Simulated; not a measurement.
# Timings for C3H7FO3Se: r²SCAN, CCSD(T) and more

C3H7FO3Se (SMILES COC(F)[Se](C)(=O)=O) has 15 atoms, and is taken here as neutral and with spin multiplicity 1. A run at the CCSD(T)/def2-SVP level (165 basis functions) needed 2.2 min, on 4 threads of an Arm Neoverse V1. Every run below took under five minutes.

Neighbour distances include: Se–O 1.61 Å, C–Se 1.92 to 1.98 Å, C–F 1.36 Å, C–O 1.35 to 1.42 Å. Single points, run with an electronic-structure code. Hardware for each run: 4 threads of an Arm Neoverse V1.
- MP2 (def2-TZVPP, 363 functions; 16 frozen orbitals): 17 s; energy −2843.36260 hartree, correlation energy −1.76994 hartree
- CCSD(T) (def2-SVP, 165 functions; 16 frozen orbitals): 2.2 min; energy −2842.21916 hartree, correlation energy −1.49522 hartree

No ratio is drawn from the two times, since the runs differ in settings.

Another geometry was used too. Neighbour distances include: Se–O 1.57 to 1.58 Å, C–Se 1.93 to 1.98 Å, C–F 1.37 Å, C–O 1.35 to 1.43 Å. Single point, run with an electronic-structure code. Settings: def2-SVP (165 functions); no search from other starts. r²SCAN-D4 took 3.3 s on 4 threads of an Arm Neoverse V1. Result: energy −2844.59897 hartree.

The CCSD(T)/def2-SVP run was launched with `dft run input.yaml --threads 4 --pin off --max-ram 7830MiB --events-out events.jsonl --progress --plain --runs-dir runs`.

Times are wall-clock times, each measured once on a shared host, where other jobs can slow it. The times of the program are those of a development build of December 2026. Unless noted, its times include a search for a lower state from other starts. The results hold for the settings shown, and need not be converged.
